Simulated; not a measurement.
# How long does PBE0 take for C28H42O7?

C28H42O7 (SMILES CCC(C)(CC(C)(CC(C)(C)C(=O)OCc1ccccc1)C(=O)OC(C)(C)C)C(=O)OCC1CO1) has 77 atoms, and is taken here as neutral and with spin multiplicity 1. A run at the PBE0-D4/def2-SVP level (700 basis functions) took 6.5 s, on one NVIDIA H100 GPU and 2 threads of an AMD EPYC 7R13 (Zen 3), building on an earlier run.

Neighbour distances: C–O 1.22 to 1.48 Å, C–C 1.40 to 1.57 Å, C–H 1.10 to 1.11 Å. Single points, run with an electronic-structure code. Settings: no search from other starts. Each one ran with one NVIDIA H100 GPU and 2 threads of an AMD EPYC 7R13 (Zen 3).
- PBE-D4 (def2-SVP, 700 functions; density fitting; started from an earlier run; also forces): 9.5 s; energy −1615.76335 hartree, HOMO–LUMO gap 4.57 eV, dipole 3.44 D
- r²SCAN-D4 (def2-SVP, 700 functions; density fitting; started from an earlier run; also forces): 13 s; energy −1616.78431 hartree, HOMO–LUMO gap 5.04 eV, dipole 3.66 D
- HF (6-31G, 399 functions): 4.9 s; energy −1608.05476 hartree, HOMO–LUMO gap 12.57 eV
- B3LYP-D4 (6-31G, 399 functions): 8.0 s; energy −1618.49808 hartree, HOMO–LUMO gap 6.44 eV
- PBE0-D4 (def2-SVP, 700 functions; density fitting; started from an earlier run): 6.5 s; energy −1615.90349 hartree, HOMO–LUMO gap 6.74 eV

No ratio to PBE-D4/def2-SVP is drawn for r²SCAN-D4/def2-SVP, B3LYP-D4/6-31G or PBE0-D4/def2-SVP, because of different settings or a start from an earlier run.

The PBE0-D4/def2-SVP run was launched with `dft run in.yaml --threads 2 --pin off --events-out ev --progress --plain --max-ram 22528MiB --backend cuda --devices 0, --max-vram 18GiB`.

Each time is the wall time of a single run on a shared host, where other jobs can slow it. Other jobs may have used the GPU too. The times of the program are those of a development build of December 2026. Results belong to these settings; their convergence is not shown here.
